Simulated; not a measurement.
# How long does B2PLYP take for OsO3?

OsO3 has 4 atoms, and is taken here as neutral and with spin multiplicity 3, which need not be its ground state. A run at the B2PLYP/def2-TZVP level (133 basis functions) needed 31 s, on 1 thread of an AMD EPYC 7R13 (Zen 3). Every run below took under five minutes.

Neighbour distances: Os–O 1.70 to 1.74 Å. Single points, run with an electronic-structure code. Settings: def2-TZVP (133 functions); unrestricted; core potential. Hardware for each run: 1 thread of an AMD EPYC 7R13 (Zen 3).

| Method | Energy (hartree) | Wall time | Notes |
| --- | --- | --- | --- |
| PBE | −316.29803 | 10 s |  |
| r²SCAN | −316.39945 | 13 s |  |
| B3LYP | −316.46129 | 7.0 s |  |
| PBE0 | −316.17951 | 9.5 s |  |
| ωB97M-V | −316.25775 | 47 s |  |
| B2PLYP | −316.09395 | 31 s | 7 frozen orbitals |

No ratio to PBE is drawn for the higher levels, because of searches for a lower state.

Neighbour distances at the start: Os–O 1.62 Å. Geometry optimisation, computed with an electronic-structure code. Settings: def2-SVP (74 functions); unrestricted; core potential. PBE0 took 67 s on one NVIDIA H100 GPU and 1 thread of an AMD EPYC 7R13 (Zen 3). Result: energy −315.87824 hartree, dipole 1.71 D.

The B2PLYP/def2-TZVP run was launched with `dft run in.yaml --threads 1 --pin off --events-out ev --progress --plain --max-ram 5632MiB --backend cpu`.

Times are wall-clock times, each measured once on a host shared with other jobs, which makes it rough. Other jobs may have used the GPU too. The times of the program are those of a development build of December 2026. Unless noted, its times include a search for a lower state from other starts. Results belong to these settings; their convergence is not shown here.
